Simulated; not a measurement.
# How long does CCSD(T) take for C4H11PSSi?

C4H11PSSi (SMILES C=C(C)[SiH](P)SC) has 18 atoms, and is taken here as neutral and with spin multiplicity 1. A run at the CCSD(T)/def2-SVP level (165 basis functions) needed 76 s, on 4 threads of an Arm Neoverse N1. Every run below took under five minutes.

Neighbour distances include: Si–S 2.14 Å, Si–P 2.27 Å, C–S 1.82 Å, Si–C 1.88 Å. Single points, computed with an electronic-structure code. Hardware for each run: 4 threads of an Arm Neoverse N1.

| Method | Basis | Energy (hartree) | Correlation energy (hartree) | Wall time | Notes |
| --- | --- | --- | --- | --- | --- |
| MP2 | def2-TZVPP (404 functions) | −1186.32045 | −1.13536 | 26 s | 19 frozen orbitals |
| CCSD(T) | def2-SVP (165 functions) | −1185.68853 | −1.03628 | 76 s | 19 frozen orbitals |

No cost ratio is given, since the runs differ in settings.

Another geometry was used too. Neighbour distances include: Si–S 2.15 Å, Si–P 2.26 Å, C–S 1.82 Å, Si–C 1.89 Å. Single point, computed with an electronic-structure code. Settings: def2-SVP (165 functions); no search from other starts. r²SCAN-D4 took 4.2 s on 4 threads of an Arm Neoverse N1. Result: energy −1187.47832 hartree.

The CCSD(T)/def2-SVP run was launched with `dft run input.yaml --threads 4 --pin off --max-ram 7830MiB --events-out events.jsonl --progress --plain --runs-dir runs`.

Times are wall-clock times, each measured once on a host shared with other jobs, which makes it rough. The times of the program are those of a development build of December 2026. Unless noted, its times include a search for a lower state from other starts. The results hold for the settings shown, and need not be converged.
